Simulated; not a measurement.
# GeSi2H3Cl: results and run times by method

GeSi2H3Cl (SMILES [Cl][Ge]1=[SiH][SiH2]1) has 7 atoms, and is taken here as neutral and with spin multiplicity 1. A run at the r²SCAN-D4/def2-SVP level (101 basis functions) needed 1.8 s, on 1 thread of an Intel Xeon 6975P-C (Granite Rapids). Every run below took under ten seconds.

Neighbour distances: Ge–Cl 2.25 Å, Ge–Si 2.45 to 2.61 Å, Si–Si 2.32 Å, Si–H 1.48 to 1.49 Å. Single points, computed with an electronic-structure code. Each run used 1 thread of an Intel Xeon 6975P-C (Granite Rapids).

| Method | Basis | Energy (hartree) | HOMO–LUMO gap (eV) | Wall time | Notes |
| --- | --- | --- | --- | --- | --- |
| r²SCAN-D4 | def2-SVP (101 functions) | −3117.27057 | 0.80 | 1.8 s | no search from other starts |
| HF | STO-3G (48 functions) | −3079.20446 | – | 0.34 s |  |

No ratio is drawn from the two times, since the runs differ in settings.

The r²SCAN-D4/def2-SVP run was launched with `dft run input.yaml --threads 1 --pin off --max-ram 2610MiB --events-out events.jsonl --progress --plain --runs-dir runs`.

Each time is the wall time of a single run on a shared host, where other jobs can slow it. The times of the program are those of a development build of December 2026. Unless noted, its times include a search for a lower state from other starts. Results belong to these settings; their convergence is not shown here.
